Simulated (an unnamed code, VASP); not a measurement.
# The cost of calculations on K2TiF6

The system is a crystal of composition K2TiF6. A relaxation of cell and atoms at the r²SCAN+rVV10 level (9 atoms, 6×6×6 k mesh) finished in 4.5 min in the unnamed code, on 4 threads of an AMD EPYC 7B13 (Zen 3).

Starting cell: 9 atoms, space group I-42m, edges of 8.968 Å, angles of 148.2°, 148.2° and 45.6°, 22.17 Å³ per atom. Relaxation of cell and atoms, run with the unnamed code. Further output: fields on a grid. Settings: plane waves to 500 eV with PAW; a 6×6×6 k mesh; no spin polarisation. r²SCAN+rVV10 took 4.5 min on 4 threads of an AMD EPYC 7B13 (Zen 3). Result: relaxed volume 19.52 Å³/atom, gap 1.71 eV.

The cell is the same as at the start above. Single point with forces and stress, run with VASP 6.6.1. Settings: plane waves to 600 eV with PAW (F, K_sv, Ti_sv); an 8×8×8 k mesh; no spin polarisation; PBEsol. Result: gap 1.35 eV, pressure 0.3 GPa, largest force 0.247 eV/Å.

The r²SCAN+rVV10 run was launched with `dft run input.yaml --threads 4 --pin off --max-ram 4608MiB --backend cpu --events-out ev --progress --plain --runs-dir out`.

Each time is the wall time of a single run on a shared host, where other jobs can slow it. The unnamed code was a development build of December 2026, and later builds may differ in speed. Gaps are read on the k mesh, which can miss the band edges. Results belong to these settings; their convergence is not shown here.
